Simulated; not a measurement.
# What HF and r²SCAN cost for C5H5BN2

C5H5BN2 (SMILES Bc1c[nH]c(C#N)c1) has 13 atoms, and is taken here as neutral and with spin multiplicity 1. A run at the r²SCAN-D4/def2-SVP level (137 basis functions) took 1.8 s, on 2 threads of an Intel Xeon 6975P-C (Granite Rapids).

Neighbour distances include: C–N 1.15 to 1.38 Å, C–C 1.38 to 1.42 Å, B–C 1.53 Å, N–H 1.01 Å. Single points, computed with an electronic-structure code. Hardware for each run: 2 threads of an Intel Xeon 6975P-C (Granite Rapids).
- r²SCAN-D4 (def2-SVP, 137 functions; no search from other starts): 1.8 s; energy −327.42512 hartree, HOMO–LUMO gap 4.04 eV
- HF (STO-3G, 45 functions): 0.24 s; energy −321.73831 hartree

No ratio is drawn from the two times, since the runs differ in settings.

The r²SCAN-D4/def2-SVP run was launched with `dft run input.yaml --threads 2 --pin off --max-ram 5220MiB --events-out events.jsonl --progress --plain --runs-dir runs`.

Times are wall-clock times, each measured once on a shared host, where other jobs can slow it. The program was a development build of December 2026, and later builds may differ in speed. Unless noted, its times include a search for a lower state from other starts. The results hold for the settings shown, and need not be converged.
